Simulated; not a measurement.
# What BLYP and CCSD(T) cost for CH5BTe

CH5BTe (SMILES B[Te]C) has 8 atoms, and is taken here as neutral and with spin multiplicity 1. A run at the CCSD(T)/def2-TZVPP level (182 basis functions) finished in 27 s, on 2 threads of an Intel Xeon 6975P-C (Granite Rapids). Every run below took under a minute.

Neighbour distances: C–Te 2.14 Å, B–Te 2.09 Å, C–H 1.09 Å, B–H 1.19 Å. Single points, run with an electronic-structure code. Settings: core potential. Hardware for each run: 2 threads of an Intel Xeon 6975P-C (Granite Rapids).

| Method | Basis | Energy (hartree) | Correlation energy (hartree) | HOMO–LUMO gap (eV) | Dipole (D) | Wall time | Notes |
| --- | --- | --- | --- | --- | --- | --- | --- |
| BLYP-D4 | def2-TZVPP (182 functions) | −333.92130 | – | 3.57 | – | 1.5 s |  |
| revPBE-D4 | def2-TZVPP (182 functions) | −334.04644 | – | 3.61 | – | 1.3 s |  |
| B97M-V | def2-TZVPP (182 functions) | −334.00506 | – | 3.97 | – | 4.4 s |  |
| r²SCAN-D4 | def2-TZVPP (182 functions) | −334.06432 | – | 4.04 | 1.52 | 2.7 s | also forces |
| HSE06-D4 | def2-TZVPP (182 functions) | −333.92244 | – | 4.59 | – | 1.9 s |  |
| PBE0-D4 | def2-TZVPP (182 functions) | −333.92923 | – | 5.35 | – | 1.7 s |  |
| r²SCANh-D4 | def2-TZVPP (182 functions) | −334.05127 | – | 4.68 | – | 2.6 s |  |
| PBE-QIDH | def2-TZVPP (182 functions) | −333.75263 | – | – | – | 3.7 s | 6 frozen orbitals |
| MP2 | def2-QZVPP (346 functions) | −333.41822 | −0.93262 | – | – | 11 s | 6 frozen orbitals |
| RPA@PBE | def2-TZVPP (182 functions) | −333.56551 | −1.12003 | – | – | 3.1 s | 6 frozen orbitals |
| CCSD(T) | def2-TZVPP (182 functions) | −333.26476 | −0.78423 | – | – | 27 s | 6 frozen orbitals |

With matching settings and hardware, PBE-QIDH/def2-TZVPP took about 2.5 times as long as BLYP-D4/def2-TZVPP, RPA@PBE/def2-TZVPP about 2.0 times and CCSD(T)/def2-TZVPP about 18 times. No ratio to BLYP-D4/def2-TZVPP is drawn for r²SCAN-D4/def2-TZVPP or MP2/def2-QZVPP, since the runs differ in settings.

The CCSD(T)/def2-TZVPP run was launched with `dft run in.yaml --threads 2 --pin off --events-out ev --progress --plain --max-ram 4352MiB`.

Times are wall-clock times, each measured once on a shared host, where other jobs can slow it. The times of the program are those of a development build of December 2026. Unless noted, its times include a search for a lower state from other starts. Results belong to these settings; their convergence is not shown here.
